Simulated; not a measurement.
C2H9BSn: results and run times by method

C2H9BSn (SMILES CC[BH][SnH3]) has 13 atoms, and is taken here as neutral and with spin multiplicity 1. A run at the CCSD(T)/def2-TZVPP level (269 basis functions) needed 3.4 min, on 4 threads of an Arm Neoverse V2. Every run below took under five minutes.

Neighbour distances include: B–Sn 2.25 Å, C–C 1.52 Å, B–C 1.55 Å, Sn–H 1.71 Å. Single points, computed with an electronic-structure code. Settings: core potential. Each one ran with 4 threads of an Arm Neoverse V2.

Method     Basis                       Energy (hartree)  Correlation energy (hartree)  HOMO–LUMO gap (eV)  Dipole (D)  Wall time  Notes
PBE-D4     def2-TZVPP (269 functions)  −320.59787        –                             3.57                1.80        2.2 s      also forces
r²SCAN-D4  def2-TZVPP (269 functions)  −320.77485        –                             4.12                1.80        4.1 s      also forces
B3LYP-D4   def2-TZVPP (269 functions)  −320.87002        –                             5.26                1.79        4.0 s      also forces
PBE0-D4    def2-TZVPP (269 functions)  −320.63727        –                             5.64                –           2.4 s
ωB97X-V    def2-TZVPP (269 functions)  −320.72216        –                             10.06               –           7.0 s
B2PLYP     def2-TZVPP (269 functions)  −320.44246        –                             –                   –           5.5 s      7 frozen orbitals
MP2        def2-QZVPP (523 functions)  −320.04399        −1.03454                      –                   –           21 s       7 frozen orbitals
CCSD(T)    def2-TZVPP (269 functions)  −319.87326        −0.87056                      –                   –           3.4 min    7 frozen orbitals

On like hardware and at like settings, r²SCAN-D4/def2-TZVPP took about 1.8 times as long as PBE-D4/def2-TZVPP, and B3LYP-D4/def2-TZVPP about 1.8 times. No ratio to PBE-D4/def2-TZVPP is drawn for the other higher levels, since the runs differ in settings.

The CCSD(T)/def2-TZVPP run was launched with:
    dft run in.yaml --threads 4 --pin off --events-out ev --progress --plain --max-ram 10444MiB

Each time is the wall time of a single run on a shared host, where other jobs can slow it. The program was a development build of December 2026, and later builds may differ in speed. Unless noted, its times include a search for a lower state from other starts. Results belong to these settings; their convergence is not shown here.
